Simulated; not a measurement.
# What BLYP and CCSD(T) cost for SnHBr2

SnHBr2 (SMILES [Br][SnH][Br]) has 4 atoms, and is taken here as neutral and with spin multiplicity 2. A run at the CCSD(T)/def2-TZVPP level (160 basis functions) needed 87 s, on 4 threads of an Arm Neoverse V1. Every run below took under five minutes.

Neighbour distances: Sn–Br 2.49 Å, Sn–H 1.74 Å. Single points, run with an electronic-structure code. Settings: unrestricted; core potential. Hardware for each run: 4 threads of an Arm Neoverse V1.

| Method | Basis | Energy (hartree) | Correlation energy (hartree) | Dipole (D) | Wall time | Notes |
| --- | --- | --- | --- | --- | --- | --- |
| BLYP-D4 | def2-TZVPP (160 functions) | −5363.29120 | – | – | 6.5 s |  |
| revPBE-D4 | def2-TZVPP (160 functions) | −5362.89699 | – | – | 2.7 s |  |
| B97M-V | def2-TZVPP (160 functions) | −5362.35758 | – | – | 14 s |  |
| r²SCAN-D4 | def2-TZVPP (160 functions) | −5363.33813 | – | 2.23 | 8.0 s | also forces |
| HSE06-D4 | def2-TZVPP (160 functions) | −5362.70555 | – | – | 6.0 s |  |
| PBE0-D4 | def2-TZVPP (160 functions) | −5362.69795 | – | – | 5.5 s |  |
| r²SCANh-D4 | def2-TZVPP (160 functions) | −5363.32532 | – | – | 10 s |  |
| B2PLYP | def2-TZVPP (160 functions) | −5362.30484 | – | – | 7.5 s | 22 frozen orbitals |
| MP2 | def2-QZVPP (290 functions) | −5360.64520 | −1.69329 | – | 19 s | 22 frozen orbitals |
| RPA@PBE | def2-TZVPP (160 functions) | −5360.03438 | −1.24226 | – | 5.5 s | 22 frozen orbitals |
| CCSD(T) | def2-TZVPP (160 functions) | −5359.73167 | −0.88076 | – | 87 s | 22 frozen orbitals |

No ratio to BLYP-D4/def2-TZVPP is drawn for the higher levels, because of different settings or searches for a lower state.

The CCSD(T)/def2-TZVPP run was launched with `dft run in.yaml --threads 4 --pin off --events-out ev --progress --plain --max-ram 10444MiB`.

Times are wall-clock times, each measured once on a shared host, where other jobs can slow it. The times of the program are those of a development build of December 2026. Unless noted, its times include a search for a lower state from other starts. Results belong to these settings; their convergence is not shown here.
